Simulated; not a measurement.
# The cost of calculations on In16CO24

The system is a supercell of composition In16CO24 with a charge of +1 per cell. A run at the HSE06 level (41 atoms, 1×1×1 shifted k mesh) needed 2.6 min, on 8 threads of an Arm Neoverse V2, building on an earlier run. Every run below took under five minutes.

Cell: 41 atoms, edges of 8.910 Å, angles of 109.5°, 13.28 Å³ per atom. Single points with forces, computed with an electronic-structure code. Settings: a 1×1×1 shifted k mesh; spin-polarised; total moment held. Each run used 8 threads of an Arm Neoverse V2.
- LDA (plane waves to 420 eV with PAW (an earlier set)): 11 s; gap 0.55 eV, largest force 0.756 eV/Å, net moment 1.00 μB
- PBE (plane waves to 550 eV with PAW (an earlier set)): 18 s; gap 0.78 eV, largest force 0.007 eV/Å, net moment 1.00 μB
- r²SCAN (plane waves to 500 eV with PAW (an earlier set)): 20 s; gap 1.31 eV, largest force 0.449 eV/Å, net moment 1.00 μB
- HSE06 (plane waves to 420 eV with PAW (an earlier set); started from an earlier run; also populations, field gradients and analysis of states): 2.6 min; gap 2.25 eV, largest force 1.195 eV/Å, net moment 1.00 μB

No ratio to PBE is drawn for r²SCAN or HSE06, since the runs differ in settings. The gap is 1.70 eV wider with HSE06 than with LDA.

The HSE06 run was launched with `dft run input.yaml --threads 8 --pin off --max-ram 18841MiB --backend cpu --events-out ev --progress --plain --runs-dir out`.

Each time is the wall time of a single run on a host shared with other jobs, which makes it rough. The times of the program are those of a development build of December 2026. With spin, its times can include a search for a lower state. Gaps lie between the cell's highest filled and lowest empty level on the k mesh. The 1×1×1 mesh is coarse, and a denser one would cost more. Results belong to these settings; their convergence is not shown here.
